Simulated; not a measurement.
# C4H4F3NOSi: results and run times by method

C4H4F3NOSi (SMILES FC(F)(F)c1nc([SiH3])co1) has 14 atoms, and is taken here as neutral and with spin multiplicity 1. A run at the CCSD(T)/def2-SVP level (164 basis functions) took 4.1 min, on 2 threads of an Intel Xeon at 2.5 GHz (Skylake/Cascade Lake).

Neighbour distances include: Si–C 1.87 Å, C–F 1.33 to 1.34 Å, C–O 1.35 to 1.36 Å, C–N 1.29 to 1.40 Å. Single points, run with an electronic-structure code. Each one ran with 2 threads of an Intel Xeon at 2.5 GHz (Skylake/Cascade Lake).
- MP2 (def2-TZVPP, 377 functions; 14 frozen orbitals): 65 s; energy −872.50439 hartree, correlation energy −1.90965 hartree
- CCSD(T) (def2-SVP, 164 functions; 14 frozen orbitals): 4.1 min; energy −871.38262 hartree, correlation energy −1.59075 hartree

No cost ratio is given, since the runs differ in settings.

Another geometry was used too. Neighbour distances include: Si–C 1.88 Å, C–F 1.33 to 1.34 Å, C–O 1.34 to 1.35 Å, C–N 1.29 to 1.37 Å. Single point, computed with an electronic-structure code. Settings: def2-SVP (164 functions); no search from other starts. r²SCAN-D4 took 7.5 s on 2 threads of an Intel Xeon at 2.5 GHz (Skylake/Cascade Lake). Result: energy −872.97745 hartree, HOMO–LUMO gap 5.16 eV.

The CCSD(T)/def2-SVP run was launched with `dft run input.yaml --threads 2 --pin off --max-ram 5220MiB --events-out events.jsonl --progress --plain --runs-dir runs`.

Each time is the wall time of a single run on a shared host, where other jobs can slow it. The times of the program are those of a development build of December 2026. Unless noted, its times include a search for a lower state from other starts. Results belong to these settings; their convergence is not shown here.
